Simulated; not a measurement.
# CH4BISi at 2 levels of theory: results, times and hardware

CH4BISi (SMILES C=[Si+][BH2-]I) has 8 atoms, and is taken here as neutral and with spin multiplicity 1. A run at the r²SCAN-D4/def2-SVP level (92 basis functions) took 4.8 s, on 1 thread of an Intel Xeon at 2.5 GHz (Skylake/Cascade Lake). Every run below took under ten seconds.

Neighbour distances include: B–I 2.29 Å, Si–C 1.75 Å, B–Si 1.94 Å, C–H 1.08 Å. Single points, computed with an electronic-structure code. Each one ran with 1 thread of an Intel Xeon at 2.5 GHz (Skylake/Cascade Lake).

| Method | Basis | Energy (hartree) | Wall time | Notes |
| --- | --- | --- | --- | --- |
| r²SCAN-D4 | def2-SVP (92 functions) | −652.39093 | 4.8 s | no search from other starts; core potential |
| HF | STO-3G (50 functions) | −7200.29140 | 2.0 s |  |

No ratio is drawn from the two times, since the runs differ in settings.

The r²SCAN-D4/def2-SVP run was launched with `dft run input.yaml --threads 1 --pin off --max-ram 2610MiB --events-out events.jsonl --progress --plain --runs-dir runs`.

Times are wall-clock times, each measured once on a shared host, where other jobs can slow it. The times of the program are those of a development build of December 2026. Unless noted, its times include a search for a lower state from other starts. Results belong to these settings; their convergence is not shown here.
